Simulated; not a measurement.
# How long does PBE0 take for WN2H4O2?

WN2H4O2 has 9 atoms, and is taken here with a charge of −1 and with spin multiplicity 2. A run at the PBE0-D4/def2-TZVPD level (233 basis functions) finished in 11 s, on 4 threads of an Arm Neoverse V1, building on an earlier run. Every run below took under a minute.

Neighbour distances: W–O 1.92 Å, W–N 1.77 Å, O–H 0.97 Å, N–H 1.02 Å. Single points, run with an electronic-structure code. Settings: def2-TZVPD (233 functions); unrestricted; no search from other starts; core potential; started from an earlier run. Each run used 4 threads of an Arm Neoverse V1.

| Method | Energy (hartree) | Wall time |
| --- | --- | --- |
| PBE-D4 | −329.48214 | 6.0 s |
| r²SCAN-D4 | −329.60969 | 12 s |
| PBE0-D4 | −329.39660 | 11 s |

No ratio to PBE-D4 is drawn for r²SCAN-D4 or PBE0-D4, because of a start from an earlier run. The highest filled level lies above zero in at least one run, where the extra charge is then held only by the finite basis.

The PBE0-D4 run was launched with `dft run in.yaml --threads 4 --pin off --events-out ev --progress --plain --max-ram 3916MiB`.

Each time is the wall time of a single run on a shared host, where other jobs can slow it. The program was a development build of December 2026, and later builds may differ in speed. Results belong to these settings; their convergence is not shown here.
